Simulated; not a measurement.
What PBEsol and HSE06 cost for In3Ga13As16

The system is a periodic cell of composition In3Ga13As16. A run at the HSE06 level (64 atoms, 1×1×1 k mesh) took 59 s, on one NVIDIA GB300 GPU and 8 threads of an Arm Neoverse V2. Every run below took under five minutes.

Cell: 64 atoms, space group P1, edges of 11.496 Å, angles of 90°, 23.74 Å³ per atom. Single point with forces, populations and analysis of states, computed with an electronic-structure code. Settings: plane waves to 420 eV with PAW; a 1×1×1 k mesh; no spin polarisation. HSE06 took 59 s on one NVIDIA GB300 GPU and 8 threads of an Arm Neoverse V2. Result: gap 1.10 eV, largest force 0.098 eV/Å.

Starting cell: 64 atoms, space group P1, edges of 11.482 Å, angles of 90°, 23.65 Å³ per atom. Relaxation of the atoms and part of the cell, run with an electronic-structure code. Further output: populations. Settings: plane waves to 420 eV with PAW; a 1×1×1 shifted k mesh; no spin polarisation. PBEsol took 7.8 s on one NVIDIA GB300 GPU and 8 threads of an Arm Neoverse V2. Result: relaxed volume 23.74 Å³/atom, gap 1.51 eV.

Times are wall-clock times, each measured once on a host shared with other jobs, which makes it rough. Other jobs may have used the GPU too. The program was a development build of December 2026, and later builds may differ in speed. Gaps are read on the k mesh, which can miss the band edges. Results belong to these settings; their convergence is not shown here.
